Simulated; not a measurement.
# How long does PBE0 take for CH2AlS2?

CH2AlS2 (SMILES [S-][Al]1[CH2][S]1) has 6 atoms, and is taken here with a charge of −1 and with spin multiplicity 3, which need not be its ground state. A run at the PBE0/def2-TZVPD level (190 basis functions) needed 23 s, on 2 threads of an Arm Neoverse V1. Every run below took under a minute.

Neighbour distances: Al–S 2.07 to 2.21 Å, C–S 1.91 Å, Al–C 1.95 Å, C–H 1.10 Å. Single point, run with an electronic-structure code. Settings: def2-TZVPD (190 functions); unrestricted. PBE0 took 23 s on 2 threads of an Arm Neoverse V1. Result: energy −1077.74107 hartree.

Another geometry was used too. Neighbour distances: Al–S 2.08 to 2.23 Å, C–S 1.94 Å, Al–C 1.99 Å, C–H 1.09 to 1.10 Å. Single point, computed with an electronic-structure code. Settings: def2-SVPD (114 functions); unrestricted; no search from other starts. r²SCAN-D4 took 4.5 s on 2 threads of an Arm Neoverse V1. Result: energy −1077.69216 hartree.

The PBE0/def2-TZVPD run was launched with `dft run input.yaml --threads 2 --pin off --max-ram 4350MiB --events-out events.jsonl --progress --plain --runs-dir runs`.

Each time is the wall time of a single run on a shared host, where other jobs can slow it. The program was a development build of December 2026, and later builds may differ in speed. Unless noted, its times include a search for a lower state from other starts. The results hold for the settings shown, and need not be converged.
